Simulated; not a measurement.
# BaY3Sb2: results and run times by method

The system is a crystal of composition BaY3Sb2. A run at the r²SCAN level (6 atoms, 10×10×10 k mesh) finished in 89 s, on 1 thread of an Intel Xeon Platinum 8559C (Emerald Rapids). Every run below took under five minutes.

Cell: 6 atoms, space group I4mm, edges of 9.292 Å, angles of 150.3°, 150.3° and 42.5°, 32.70 Å³ per atom. Single points with forces and stress, computed with an electronic-structure code. Settings: a 10×10×10 k mesh; no spin polarisation. Each one ran with 1 thread of an Intel Xeon Platinum 8559C (Emerald Rapids).

| Method | Basis | Gap (eV) | Pressure (GPa) | Largest force (eV/Å) | Wall time | Notes |
| --- | --- | --- | --- | --- | --- | --- |
| PBE | PAW, 420 eV | none | 0.0 | 0.003 | 3.2 min | also bands on a path, DOS, Bader charges, populations and fields on a grid |
| r²SCAN | PAW, 500 eV | none | 0.0 | 0.075 | 89 s |  |

No ratio is drawn from the two times, since the runs differ in settings.

The r²SCAN run was launched with `dft run input.yaml --threads 1 --pin off --max-ram 2560MiB --backend cpu --events-out ev --progress --plain --runs-dir out`.

Times are wall-clock times, each measured once on a shared host, where other jobs can slow it. The times of the program are those of a development build of December 2026. Results belong to these settings; their convergence is not shown here.
